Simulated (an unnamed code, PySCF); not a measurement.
# CH3OSi: r²SCAN and B3LYP

CH3OSi has 6 atoms, and is taken here with a charge of +1 and with spin multiplicity 3, which need not be its ground state. A run at the B3LYP-D3(BJ)/def2-TZVP level (117 basis functions) needed 5.1 s in PySCF, on 1 thread of an Intel Xeon Platinum 8259CL (Cascade Lake).

Neighbour distances: Si–O 1.65 Å, C–O 1.29 Å, Si–H 1.50 Å, C–H 1.10 Å. Single point, computed with PySCF 2.14.0 (with in-house routines). Settings: def2-TZVP (117 functions); unrestricted; density fitting. B3LYP-D3(BJ) took 5.1 s on 1 thread of an Intel Xeon Platinum 8259CL (Cascade Lake). Result: energy −404.31929 hartree.

Another geometry was used too. Neighbour distances: Si–O 1.62 Å, C–O 1.25 Å, Si–H 1.46 Å, C–H 1.09 Å. Single point, run with the unnamed code. Settings: def2-SVP (61 functions); unrestricted; no search from other starts; r²SCAN-D4. Result: energy −403.92525 hartree.

The r²SCAN-D4/def2-SVP run was launched with `dft run input.yaml --threads 1 --pin off --max-ram 2610MiB --events-out events.jsonl --progress --plain --runs-dir runs`.

Each time is the wall time of a single run on a host shared with other jobs, which makes it rough. The results hold for the settings shown, and need not be converged.
